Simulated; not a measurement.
# The cost of calculations on CH5B2N

CH5B2N has 9 atoms, and is taken here as neutral and with spin multiplicity 1. A run at the CCSD(T)/def2-TZVPP level (194 basis functions) needed 36 s, on 2 threads of an Intel Xeon Platinum 8259CL (Cascade Lake). Every run below took under a minute.

Neighbour distances include: C–N 1.30 Å, B–N 1.42 to 1.54 Å, B–C 1.45 Å, C–H 1.08 Å. Single points, computed with an electronic-structure code. Settings: def2-TZVPP (194 functions). Each one ran with 2 threads of an Intel Xeon Platinum 8259CL (Cascade Lake).
- PBE-D4: 2.2 s; energy −145.35385 hartree
- r²SCAN-D4: 3.7 s; energy −145.46520 hartree
- B3LYP-D4: 2.6 s; energy −145.58046 hartree
- PBE0-D4: 3.0 s; energy −145.37125 hartree, HOMO–LUMO gap 5.77 eV
- ωB97M-V: 7.5 s; energy −145.48453 hartree
- CCSD(T) (4 frozen orbitals): 36 s; energy −145.21476 hartree, correlation energy −0.62943 hartree

With matching settings and hardware, r²SCAN-D4 took about 1.7 times as long as PBE-D4, ωB97M-V about 3.5 times and CCSD(T) about 16 times.

The CCSD(T) run was launched with `dft run in.yaml --threads 2 --pin off --events-out ev --progress --plain --max-ram 4352MiB`.

Each time is the wall time of a single run on a shared host, where other jobs can slow it. The times of the program are those of a development build of December 2026. Unless noted, its times include a search for a lower state from other starts. The results hold for the settings shown, and need not be converged.
